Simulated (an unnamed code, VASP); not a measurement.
# La2NCl3 at 2 levels of theory: results, times and hardware

The system is a crystal of composition La2NCl3. A relaxation of cell and atoms at the r²SCAN+rVV10 level (12 atoms, 6×6×6 k mesh) needed 4.1 min in the unnamed code, on 4 threads of an Arm Neoverse V1.

Starting cell: 12 atoms, space group Ibam, edges of 8.234 Å, angles of 131°, 67.4° and 136.7°, 23.66 Å³ per atom. Relaxation of cell and atoms, computed with the unnamed code. Settings: plane waves to 500 eV with PAW; a 6×6×6 k mesh; no spin polarisation. r²SCAN+rVV10 took 4.1 min on 4 threads of an Arm Neoverse V1. Result: relaxed volume 24.18 Å³/atom, gap 3.62 eV.

The cell is the same as at the start above. Single point with forces and stress, computed with VASP 6.6.1. Settings: plane waves to 600 eV with PAW (Cl, La, N); a 4×4×4 k mesh; no spin polarisation; PBEsol. Result: gap 3.29 eV, pressure −0.1 GPa, largest force 0.012 eV/Å.

The r²SCAN+rVV10 run was launched with `dft run input.yaml --threads 4 --pin off --max-ram 4608MiB --backend cpu --events-out ev --progress --plain --runs-dir out`.

Each time is the wall time of a single run on a host shared with other jobs, which makes it rough. The unnamed code was a development build of December 2026, and later builds may differ in speed. Gaps are read on the k mesh, which can miss the band edges. Results belong to these settings; their convergence is not shown here.
